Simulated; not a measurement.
# What r²SCAN and CCSD(T) cost for Si3H3OCl

Si3H3OCl (SMILES Cl[SiH]1[Si-]=[O+][SiH2]1) has 8 atoms, and is taken here as neutral and with spin multiplicity 1. A run at the CCSD(T)/def2-SVP level (101 basis functions) took 4.5 s, on 2 threads of an Intel Xeon 6975P-C (Granite Rapids). Every run below took under ten seconds.

Neighbour distances: Si–Cl 2.09 Å, Si–Si 2.35 to 2.50 Å, Si–O 1.68 to 1.72 Å, Si–H 1.49 to 1.50 Å. Single points, run with an electronic-structure code. Each run used 2 threads of an Intel Xeon 6975P-C (Granite Rapids).
- PBE0 (def2-TZVPD, 242 functions; also forces): 8.1 s; energy −1405.25676 hartree, HOMO–LUMO gap 3.33 eV, dipole 0.93 D
- MP2 (def2-TZVPP, 241 functions; 21 frozen orbitals): 6.9 s; energy −1403.80413 hartree, correlation energy −0.74847 hartree
- CCSD(T) (def2-SVP, 101 functions; 21 frozen orbitals): 4.5 s; energy −1403.13336 hartree, correlation energy −0.64869 hartree

No ratio to PBE0/def2-TZVPD is drawn for MP2/def2-TZVPP or CCSD(T)/def2-SVP, since the runs differ in settings.

Another geometry was used too. Neighbour distances: Si–Cl 2.11 Å, Si–Si 2.34 to 2.41 Å, Si–O 1.63 to 1.69 Å, Si–H 1.46 to 1.48 Å. Single point, run with an electronic-structure code. Settings: def2-SVP (101 functions); no search from other starts. r²SCAN-D4 took 1.3 s on 2 threads of an Intel Xeon 6975P-C (Granite Rapids). Result: energy −1405.13273 hartree, HOMO–LUMO gap 2.10 eV.

The CCSD(T)/def2-SVP run was launched with `dft run input.yaml --threads 2 --pin off --max-ram 4350MiB --events-out events.jsonl --progress --plain --runs-dir runs`.

Each time is the wall time of a single run on a shared host, where other jobs can slow it. The program was a development build of December 2026, and later builds may differ in speed. Unless noted, its times include a search for a lower state from other starts. The results hold for the settings shown, and need not be converged.
